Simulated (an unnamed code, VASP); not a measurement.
# What r²SCAN cost for RbAsTe3

The system is a crystal of composition RbAsTe3. A relaxation of cell and atoms at the r²SCAN+rVV10 level (10 atoms, 4×4×4 k mesh) needed 2.0 min in the unnamed code, on 4 threads of an Arm Neoverse V1.

Starting cell: 10 atoms, space group Cmcm, edges of 7.706, 7.706 and 6.791 Å, angles of 90°, 90° and 123.1°, 33.77 Å³ per atom. Relaxation of cell and atoms, computed with the unnamed code. Settings: plane waves to 500 eV with PAW; a 4×4×4 k mesh; no spin polarisation. r²SCAN+rVV10 took 2.0 min on 4 threads of an Arm Neoverse V1. Result: relaxed volume 34.85 Å³/atom, no gap.

The cell is the same as at the start above. Single point with forces and stress, run with VASP 6.6.1. Settings: plane waves to 500 eV with PAW (As, Rb_sv, Te); a 4×4×4 k mesh; no spin polarisation; PBEsol. Result: no gap, pressure 0.1 GPa, largest force 0.050 eV/Å.

The r²SCAN+rVV10 run was launched with `dft run input.yaml --threads 4 --pin off --max-ram 4608MiB --backend cpu --events-out ev --progress --plain --runs-dir out`.

Each time is the wall time of a single run on a shared host, where other jobs can slow it. The times of the unnamed code are those of a development build of December 2026. Results belong to these settings; their convergence is not shown here.
